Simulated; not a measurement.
# How long does r²SCAN take for BeNbRu2?

The system is a crystal of composition BeNbRu2. A relaxation of cell and atoms at the r²SCAN level (4 atoms, 14×14×14 k mesh) needed 2.6 min, on 1 thread of an Arm Neoverse N1. Every run below took under five minutes.

Starting cell: 4 atoms, space group Fm-3m, edges of 4.262 Å, angles of 60°, 13.69 Å³ per atom. Relaxations of cell and atoms, computed with an electronic-structure code. Settings: a 14×14×14 k mesh; no spin polarisation.
- PBE (plane waves to 420 eV with PAW): 28 s on 1 thread of an Arm Neoverse V2; relaxed volume 13.70 Å³/atom, no gap
- r²SCAN (plane waves to 500 eV with PAW): 2.6 min on 1 thread of an Arm Neoverse N1; relaxed volume 13.51 Å³/atom, no gap

No cost ratio is given, since the runs differ in hardware and settings.

The r²SCAN run was launched with `dft run input.yaml --threads 1 --pin off --max-ram 2560MiB --backend cpu --events-out ev --progress --plain --runs-dir out`.

Each time is the wall time of a single run on a shared host, where other jobs can slow it. The times of the program are those of a development build of December 2026. Results belong to these settings; their convergence is not shown here.
